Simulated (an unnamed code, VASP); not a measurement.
# Timings for SnSi7O15: PBE, HSE06 and more

The system is a supercell of composition SnSi7O15. A run at the HSE06 level (23 atoms, 1×1×1 shifted k mesh) took 9.0 s in the unnamed code, on 8 threads of an Arm Neoverse V2.

Cell: 23 atoms, edges of 8.726, 8.726 and 7.186 Å, angles of 65.7°, 65.7° and 48.6°, 15.93 Å³ per atom. Single points with forces, computed with the unnamed code. Settings: no spin polarisation. Each one ran with 8 threads of an Arm Neoverse V2.

| Method | Basis | k mesh | Gap (eV) | Largest force (eV/Å) | Wall time |
| --- | --- | --- | --- | --- | --- |
| LDA | PAW (an earlier set), 420 eV | 1×1×1 shifted | 4.87 | 0.643 | 1.1 s |
| PBE | PAW (an earlier set), 420 eV | 2×2×2 shifted | 4.84 | 0.070 | 2.5 s |
| r²SCAN | PAW (an earlier set), 500 eV | 1×1×1 shifted | 5.54 | 0.469 | 2.3 s |
| HSE06 | PAW (an earlier set), 420 eV | 1×1×1 shifted | 6.49 | 0.672 | 9.0 s |

On like hardware and at like settings, HSE06 took about 8.1 times as long as LDA. No ratio to LDA is drawn for r²SCAN, since the runs differ in settings. The gap is 1.62 eV wider with HSE06 than with LDA.

Cell: 23 atoms, edges of 8.726, 8.726 and 7.186 Å, angles of 65.7°, 65.7° and 48.6°, 15.93 Å³ per atom. Its atoms' positions may differ from those above. Single points with forces and stress, computed with VASP 6.6.1. Settings: a 1×1×1 shifted k mesh; no spin polarisation.

| Method | Basis | Gap (eV) | Pressure (GPa) | Largest force (eV/Å) | Hardware | Notes |
| --- | --- | --- | --- | --- | --- | --- |
| PBE | PAW (O, Si, Sn_d), 520 eV | 4.85 | 1.4 | 0.070 | 1 MPI rank, Intel Xeon (Emerald Rapids) |  |
| r²SCAN | PAW (O, Si, Sn_d), 580 eV | – | −2.9 | 0.366 | 1 MPI rank, Intel Xeon | symmetry off; also fields on a grid |
| HSE06 | PAW (O, Si, Sn_d), 520 eV | – | −3.5 | 0.495 | 1 MPI rank, Intel Xeon | PRECFOCK = Fast; symmetry off |

The HSE06 (unnamed code) run was launched with `dft run input.yaml --threads 8 --pin off --max-ram 19783MiB --backend cpu --events-out ev --progress --plain --runs-dir out`.

Each time is the wall time of a single run on a host shared with other jobs, which makes it rough. The unnamed code was a development build of December 2026, and later builds may differ in speed. Gaps lie between the cell's highest filled and lowest empty level on the k mesh. The 1×1×1 mesh is coarse, and a denser one would cost more. Results belong to these settings; their convergence is not shown here.
